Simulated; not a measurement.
# What PBE and r²SCAN cost for CrMn2Co

The system is a crystal of composition CrMn2Co. A relaxation of cell and atoms at the r²SCAN level (4 atoms, 14×14×14 k mesh) took 6.7 min, on 1 thread of an Arm Neoverse V2. Every run below took under ten minutes.

Starting cell: 4 atoms, space group Fm-3m, edges of 4.058 Å, angles of 60°, 11.81 Å³ per atom. Relaxations of cell and atoms, computed with an electronic-structure code. Further output: populations. Settings: a 14×14×14 k mesh; spin-polarised.
- PBE (plane waves to 420 eV with PAW): 69 s on 1 thread of an Intel Xeon Platinum 8488C (Sapphire Rapids); relaxed volume 11.82 Å³/atom, no gap, net moment 4.86 μB
- r²SCAN (plane waves to 500 eV with PAW): 6.7 min on 1 thread of an Arm Neoverse V2; relaxed volume 12.70 Å³/atom, no gap, net moment 5.00 μB

No cost ratio is given, since the runs differ in hardware and settings.

The r²SCAN run was launched with `dft run input.yaml --threads 1 --pin off --max-ram 2560MiB --backend cpu --events-out ev --progress --plain --runs-dir out`.

Times are wall-clock times, each measured once on a host shared with other jobs, which makes it rough. The times of the program are those of a development build of December 2026. With spin, its times can include a search for a lower state. Some runs may not have reached the lowest state. Results belong to these settings; their convergence is not shown here.
